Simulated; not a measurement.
# ZnP2O at 2 levels of theory: results, times and hardware

ZnP2O has 4 atoms, and is taken here as neutral and with spin multiplicity 1. A run at the r²SCAN-D4/def2-SVP level (81 basis functions) took 4.5 s, on 1 thread of an Intel Xeon at 2.5 GHz (Skylake/Cascade Lake). Every run below took under a minute.

Neighbour distances: Zn–O 2.19 Å, P–P 1.99 Å, P–O 1.75 to 1.79 Å. Single points, run with an electronic-structure code. Each one ran with 1 thread of an Intel Xeon at 2.5 GHz (Skylake/Cascade Lake).

| Method | Basis | Energy (hartree) | Wall time | Notes |
| --- | --- | --- | --- | --- |
| r²SCAN-D4 | def2-SVP (81 functions) | −2536.62397 | 4.5 s | no search from other starts |
| HF | STO-3G (41 functions) | −2504.77578 | 11 s |  |

No cost ratio is given, since the runs differ in settings.

The r²SCAN-D4/def2-SVP run was launched with `dft run input.yaml --threads 1 --pin off --max-ram 2610MiB --events-out events.jsonl --progress --plain --runs-dir runs`.

Each time is the wall time of a single run on a host shared with other jobs, which makes it rough. The times of the program are those of a development build of December 2026. Unless noted, its times include a search for a lower state from other starts. The results hold for the settings shown, and need not be converged.
